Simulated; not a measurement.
# The cost of calculations on MoFe3

The system is a crystal of composition MoFe3. A run at the r²SCAN level (8 atoms, 6×6×4 k mesh) took 34 s, on 4 threads of an Intel Xeon Platinum 8259CL (Cascade Lake). Every run below took under ten minutes.

Cell: 8 atoms, space group P6_3/mmc, edges of 5.129, 5.129 and 4.109 Å, angles of 90°, 90° and 120°, 11.70 Å³ per atom. Single points with forces, stress and populations, computed with an electronic-structure code. Settings: a 6×6×4 k mesh; spin-polarised.
- PBE (plane waves to 420 eV with PAW): 35 s on 1 thread of an AMD EPYC 7R43 (Zen 3); no gap, pressure −2.3 GPa, largest force 0.017 eV/Å, net moment 2.18 μB
- r²SCAN (plane waves to 500 eV with PAW): 34 s on 4 threads of an Intel Xeon Platinum 8259CL (Cascade Lake); no gap, pressure 4.8 GPa, largest force 0.033 eV/Å, net moment 7.96 μB

No cost ratio is given, since the runs differ in hardware and settings.

Starting cell: 8 atoms, space group P6_3/mmc, edges of 5.065, 5.065 and 4.495 Å, angles of 90°, 90° and 120°, 12.48 Å³ per atom. Relaxation of cell and atoms, run with an electronic-structure code. Further output: populations. Settings: plane waves to 500 eV with PAW; a 12×12×8 k mesh; spin-polarised. r²SCAN took 5.0 min on 4 threads of an Intel Xeon Platinum 8259CL (Cascade Lake). Result: relaxed volume 12.50 Å³/atom, no gap, net moment 10.93 μB.

The r²SCAN (single point) run was launched with `dft run input.yaml --threads 4 --pin off --max-ram 10240MiB --backend cpu --events-out ev --progress --plain --runs-dir out`.

Times are wall-clock times, each measured once on a shared host, where other jobs can slow it. The program was a development build of December 2026, and later builds may differ in speed. With spin, its times can include a search for a lower state. Some runs may not have reached the lowest state. Results belong to these settings; their convergence is not shown here.
